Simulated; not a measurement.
# How long does PBE0 take for C3H5FO2Si?

C3H5FO2Si (SMILES O=C1CC([SiH2]F)O1) has 12 atoms, and is taken here as neutral and with spin multiplicity 3, which need not be its ground state. A run at the PBE0/def2-SVPD level (193 basis functions) finished in 29 s, on 2 threads of an Intel Xeon. Every run below took under a minute.

Neighbour distances include: Si–F 1.63 Å, Si–C 1.89 Å, C–O 1.19 to 1.48 Å, C–C 1.53 to 1.54 Å. Single point, computed with an electronic-structure code. Settings: def2-SVPD (193 functions); unrestricted. PBE0 took 29 s on 2 threads of an Intel Xeon. Result: energy −656.09826 hartree.

Another geometry was used too. Neighbour distances include: Si–F 1.61 Å, Si–C 1.91 Å, C–O 1.19 to 1.46 Å, C–C 1.51 to 1.54 Å. Single point, run with an electronic-structure code. Settings: def2-SVP (127 functions); unrestricted; no search from other starts. r²SCAN-D4 took 5.7 s on 2 threads of an Intel Xeon. Result: energy −656.36774 hartree.

The PBE0/def2-SVPD run was launched with `dft run input.yaml --threads 2 --pin off --max-ram 4350MiB --events-out events.jsonl --progress --plain --runs-dir runs`.

Each time is the wall time of a single run on a shared host, where other jobs can slow it. The times of the program are those of a development build of December 2026. Unless noted, its times include a search for a lower state from other starts. Results belong to these settings; their convergence is not shown here.
